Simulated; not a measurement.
Timings for CHFNaO: r²SCAN, CCSD(T) and more

CHFNaO (SMILES F[CH+][O][Na]) has 5 atoms, and is taken here with a charge of +1 and with spin multiplicity 1. A run at the CCSD(T)/def2-TZVPP level (139 basis functions) took 61 s, on 1 thread of an Intel Xeon at 2.5 GHz (Skylake/Cascade Lake).

Neighbour distances: Na–O 2.20 Å, C–F 1.30 Å, C–O 1.20 Å, C–H 1.10 Å. Single points, computed with an electronic-structure code. Each run used 1 thread of an Intel Xeon at 2.5 GHz (Skylake/Cascade Lake).

Method   Basis                       Energy (hartree)  Correlation energy (hartree)  HOMO–LUMO gap (eV)  Wall time  Notes
PBE0     def2-TZVPD (161 functions)  −375.66063        –                             8.75                10 s       also forces
CCSD(T)  def2-TZVPP (139 functions)  −375.37528        −0.82466                      –                   61 s       4 frozen orbitals

No ratio is drawn from the two times, since the runs differ in settings.

Another geometry was used too. Neighbour distances: Na–O 2.04 Å, C–F 1.31 Å, C–O 1.19 Å, C–H 1.10 Å. Single point, run with an electronic-structure code. Settings: def2-SVP (62 functions); no search from other starts. r²SCAN-D4 took 2.8 s on 1 thread of an Intel Xeon at 2.5 GHz (Skylake/Cascade Lake). Result: energy −375.53718 hartree.

The CCSD(T)/def2-TZVPP run was launched with:
    dft run input.yaml --threads 1 --pin off --max-ram 2610MiB --events-out events.jsonl --progress --plain --runs-dir runs

Each time is the wall time of a single run on a shared host, where other jobs can slow it. The program was a development build of December 2026, and later builds may differ in speed. Unless noted, its times include a search for a lower state from other starts. The results hold for the settings shown, and need not be converged.
